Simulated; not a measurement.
# Timings for ScGe: PBE and r²SCAN

The system is a crystal of composition ScGe. A relaxation of cell and atoms at the r²SCAN level (2 atoms, 6×6×6 k mesh) took 26 s, on 1 thread of a virtual AMD Turin (Zen 5). Every run below took under a minute.

Starting cell: 2 atoms, space group F-43m, edges of 3.853 Å, angles of 60°, 20.22 Å³ per atom. Relaxations of cell and atoms, run with an electronic-structure code. Settings: a 6×6×6 k mesh; no spin polarisation.

| Method | Basis | Relaxed volume (Å³/atom) | Gap (eV) | Wall time | Hardware |
| --- | --- | --- | --- | --- | --- |
| PBE | PAW, 420 eV | 29.74 | none | 22 s | 1 thread, Intel Xeon Platinum 8488C (Sapphire Rapids) |
| r²SCAN | PAW, 500 eV | 29.58 | none | 26 s | 1 thread, virtual AMD Turin (Zen 5) |

No ratio is drawn from the two times, since the runs differ in hardware and settings.

The r²SCAN run was launched with `dft run input.yaml --threads 1 --pin off --max-ram 3072MiB --backend cpu --events-out ev --progress --plain --runs-dir out`.

Times are wall-clock times, each measured once on a shared host, where other jobs can slow it. The times of the program are those of a development build of December 2026. Results belong to these settings; their convergence is not shown here.
